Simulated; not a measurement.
# The cost of calculations on GePNH6O

GePNH6O (SMILES [O-][PH2+][NH][GeH3]) has 10 atoms, and is taken here as neutral and with spin multiplicity 1. A run at the r²SCAN-D4/def2-SVP level (108 basis functions) needed 2.4 s, on 2 threads of an Arm Neoverse V1. Every run below took under ten seconds.

Neighbour distances include: Ge–N 1.83 Å, P–O 1.46 Å, P–N 1.66 Å, Ge–H 1.49 to 1.50 Å. Single points, computed with an electronic-structure code. Each one ran with 2 threads of an Arm Neoverse V1.

| Method | Basis | Energy (hartree) | Wall time | Notes |
| --- | --- | --- | --- | --- |
| r²SCAN-D4 | def2-SVP (108 functions) | −2551.37337 | 2.4 s | no search from other starts |
| HF | STO-3G (43 functions) | −2519.62814 | 0.24 s |  |

No cost ratio is given, since the runs differ in settings.

The r²SCAN-D4/def2-SVP run was launched with `dft run input.yaml --threads 2 --pin off --max-ram 4350MiB --events-out events.jsonl --progress --plain --runs-dir runs`.

Times are wall-clock times, each measured once on a shared host, where other jobs can slow it. The times of the program are those of a development build of December 2026. Unless noted, its times include a search for a lower state from other starts. The results hold for the settings shown, and need not be converged.
